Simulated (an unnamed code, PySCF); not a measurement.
# Timings for C4H6F2O: r²SCAN, CCSD(T) and more

C4H6F2O (SMILES FC1(F)CCCO1) has 13 atoms, and is taken here as neutral and with spin multiplicity 1. A run at the CCSD(T)/def2-SVP level (128 basis functions) finished in 12 s in the unnamed code, on 2 threads of an Intel Xeon 6975P-C (Granite Rapids).

Neighbour distances: C–F 1.34 to 1.36 Å, C–O 1.36 to 1.42 Å, C–C 1.52 Å, C–H 1.10 Å. Single points, computed with the unnamed code. Each one ran with 2 threads of an Intel Xeon 6975P-C (Granite Rapids).

| Method | Basis | Energy (hartree) | Correlation energy (hartree) | Wall time | Notes |
| --- | --- | --- | --- | --- | --- |
| MP2 | def2-TZVPP (301 functions) | −430.28692 | −1.38998 | 7.2 s | 7 frozen orbitals |
| CCSD(T) | def2-SVP (128 functions) | −429.55239 | −1.16706 | 12 s | 7 frozen orbitals |

No cost ratio is given, since the runs differ in settings.

Another geometry was used too. Neighbour distances: C–F 1.36 Å, C–O 1.36 to 1.43 Å, C–C 1.53 Å, C–H 1.09 to 1.10 Å. NMR calculation, computed with PySCF 2.14.0 (with in-house routines). Settings: pcSseg-1 (149 functions); density fitting; PBE0. Result: mean C shielding 116.0 ppm, mean H shielding 28.78 ppm, HOMO–LUMO gap 9.86 eV.

Neighbour distances: C–F 1.36 Å, C–O 1.36 to 1.43 Å, C–C 1.53 Å, C–H 1.09 to 1.10 Å. Single point, run with the unnamed code. Settings: def2-SVP (128 functions); no search from other starts. r²SCAN-D4 took 1.4 s on 2 threads of an Intel Xeon 6975P-C (Granite Rapids). Result: energy −430.41769 hartree, HOMO–LUMO gap 8.68 eV.

The CCSD(T)/def2-SVP run was launched with `dft run input.yaml --threads 2 --pin off --max-ram 5220MiB --events-out events.jsonl --progress --plain --runs-dir runs`.

Times are wall-clock times, each measured once on a host shared with other jobs, which makes it rough. The times of the unnamed code are those of a development build of December 2026. Unless noted, its times include a search for a lower state from other starts. The results hold for the settings shown, and need not be converged.
